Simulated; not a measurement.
What PBE and CCSD(T) cost for PH3SO

PH3SO has 6 atoms, and is taken here with a charge of +1 and with spin multiplicity 2. A run at the CCSD(T)/def2-TZVPP level (157 basis functions) needed 84 s, on 2 threads of an Arm Neoverse V2. Every run below took under five minutes.

Neighbour distances include: P–S 2.11 Å, P–O 1.65 Å, S–H 1.34 Å, P–H 1.42 Å. Single points, computed with an electronic-structure code. Settings: unrestricted. Each one ran with 2 threads of an Arm Neoverse V2.

Method     Basis                       Energy (hartree)  Correlation energy (hartree)  Wall time  Notes
PBE-D4     def2-TZVPP (157 functions)  −815.91767        –                             5.5 s
r²SCAN-D4  def2-TZVPP (157 functions)  −816.22916        –                             8.5 s
B3LYP-D4   def2-TZVPP (157 functions)  −816.35859        –                             6.0 s
PBE0-D4    def2-TZVPP (157 functions)  −815.96925        –                             6.0 s
ωB97M-V    def2-TZVPP (157 functions)  −816.24096        –                             32 s
B2PLYP     def2-TZVPP (157 functions)  −816.01376        –                             11 s       11 frozen orbitals
MP2        def2-QZVPP (287 functions)  −815.25865        −0.58973                      35 s       11 frozen orbitals
CCSD(T)    def2-TZVPP (157 functions)  −815.24953        −0.60591                      84 s       11 frozen orbitals

No ratio to PBE-D4/def2-TZVPP is drawn for the higher levels, because of different settings or searches for a lower state.

The CCSD(T)/def2-TZVPP run was launched with:
    dft run in.yaml --threads 2 --pin off --events-out ev --progress --plain --max-ram 4352MiB

Times are wall-clock times, each measured once on a host shared with other jobs, which makes it rough. The times of the program are those of a development build of December 2026. Unless noted, its times include a search for a lower state from other starts. Results belong to these settings; their convergence is not shown here.
